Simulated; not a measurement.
# C42H16S14 at 3 levels of theory: results, times and hardware

C42H16S14 (SMILES c1cc2sc(-c3cc4sc(-c5cc6sc(-c7cc8sc(-c9cc%10sc(-c%11cc%12sc(-c%13cc%14sccc%14s%13)cc%12s%11)cc%10s9)cc8s7)cc6s5)cc4s3)cc2s1) has 72 atoms, and is taken here as neutral and with spin multiplicity 1. A run at the PBE0-D4/def2-TZVP level (1916 basis functions) needed 16 s, on one NVIDIA H100 GPU and 11 threads of an AMD EPYC 7R13 (Zen 3), building on an earlier run. Every run below took under a minute.

Neighbour distances: C–S 1.74 to 1.77 Å, C–C 1.38 to 1.44 Å, C–H 1.10 Å. Single points, computed with an electronic-structure code. Settings: def2-TZVP (1916 functions); no search from other starts; density fitting; started from an earlier run. Each run used one NVIDIA H100 GPU and 11 threads of an AMD EPYC 7R13 (Zen 3).

| Method | Energy (hartree) | HOMO–LUMO gap (eV) | Dipole (D) | Wall time | Notes |
| --- | --- | --- | --- | --- | --- |
| PBE-D4 | −7181.39792 | 1.27 | 0.12 | 14 s | also forces |
| r²SCAN-D4 | −7184.37414 | 1.36 | 0.13 | 15 s | also forces |
| PBE0-D4 | −7181.87150 | 2.38 | – | 16 s |  |

No ratio to PBE-D4 is drawn for r²SCAN-D4 or PBE0-D4, because of different settings or a start from an earlier run.

The PBE0-D4 run was launched with `dft run in.yaml --threads 11 --pin off --events-out ev --progress --plain --max-ram 174080MiB --backend cuda --devices 0, --max-vram 75GiB`.

Times are wall-clock times, each measured once on a shared host, where other jobs can slow it. The times of the program are those of a development build of December 2026. Results belong to these settings; their convergence is not shown here.
